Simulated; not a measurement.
What PBEsol and r²SCAN cost for TeSe

The system is a crystal of composition TeSe. A relaxation of cell and atoms at the r²SCAN+rVV10 level (8 atoms, 4×4×4 k mesh) finished in 1.7 min, on 2 threads of an AMD EPYC 7R13 (Zen 3). Every run below took under ten minutes.

Starting cell: 8 atoms, space group P2_13, edges of 6.059 Å, angles of 90°, 27.80 Å³ per atom. Relaxation of cell and atoms, run with an electronic-structure code. Settings: plane waves to 500 eV with PAW; a 4×4×4 k mesh; no spin polarisation. r²SCAN+rVV10 took 1.7 min on 2 threads of an AMD EPYC 7R13 (Zen 3). Result: relaxed volume 30.44 Å³/atom, no gap.

Starting cell: 16 atoms, space group P1, edges of 5.988, 12.238 and 6.119 Å, angles of 88.8°, 89.3° and 91.4°, 28.01 Å³ per atom. Relaxation of cell and atoms, run with an electronic-structure code. Further output: fields on a grid. Settings: plane waves to 420 eV with PAW; a 4×2×4 k mesh; no spin polarisation. PBEsol took 5.4 min on one NVIDIA H100 GPU and 2 threads of an AMD EPYC 7R13 (Zen 3). Result: relaxed volume 29.18 Å³/atom, gap 0.06 eV.

The r²SCAN+rVV10 run was launched with:
    dft run input.yaml --threads 2 --pin off --max-ram 20275MiB --backend cpu --events-out ev --progress --plain --runs-dir out

Times are wall-clock times, each measured once on a host shared with other jobs, which makes it rough. Other jobs may have used the GPU too. The program was a development build of December 2026, and later builds may differ in speed. Gaps are read on the k mesh, which can miss the band edges. Results belong to these settings; their convergence is not shown here.
